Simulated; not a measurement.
# Timings for CH7NO3Ti: SVWN5, MP2 and more

CH7NO3Ti has 13 atoms, and is taken here with a charge of −1 and with spin multiplicity 2. A run at the MP2/6-31G level (86 basis functions) finished in 3.8 s, on 4 threads of an AMD EPYC 9R45 (Zen 5). Every run below took under a minute.

Neighbour distances include: Ti–O 1.81 Å, Ti–N 1.87 Å, C–N 1.44 Å, O–H 0.96 Å. Single points, computed with an electronic-structure code. Settings: unrestricted. Each run used 4 threads of an AMD EPYC 9R45 (Zen 5).

| Method | Basis | Energy (hartree) | Correlation energy (hartree) | Wall time | Notes |
| --- | --- | --- | --- | --- | --- |
| SVWN5 | cc-pVDZ (148 functions) | −1167.96976 | – | 2.3 s |  |
| MP2 | 6-31G (86 functions) | −1170.16448 | −0.78766 | 3.8 s | no frozen orbitals |

No cost ratio is given, since the runs differ in settings.

Another geometry was used too. Neighbour distances include: Ti–O 1.79 to 1.80 Å, Ti–N 1.87 Å, C–N 1.44 Å, O–H 0.96 Å. Single point, run with an electronic-structure code. Settings: def2-SVPD (199 functions); unrestricted; no search from other starts. PBE0 took 17 s on 2 threads of an Arm Neoverse V1. Result: energy −1171.50362 hartree.

The MP2/6-31G run was launched with `dft run in.yaml --threads 4 --pin off --events-out ev --progress --plain --max-ram 11315MiB`.

Each time is the wall time of a single run on a host shared with other jobs, which makes it rough. The times of the program are those of a development build of December 2026. Unless noted, its times include a search for a lower state from other starts. Results belong to these settings; their convergence is not shown here.
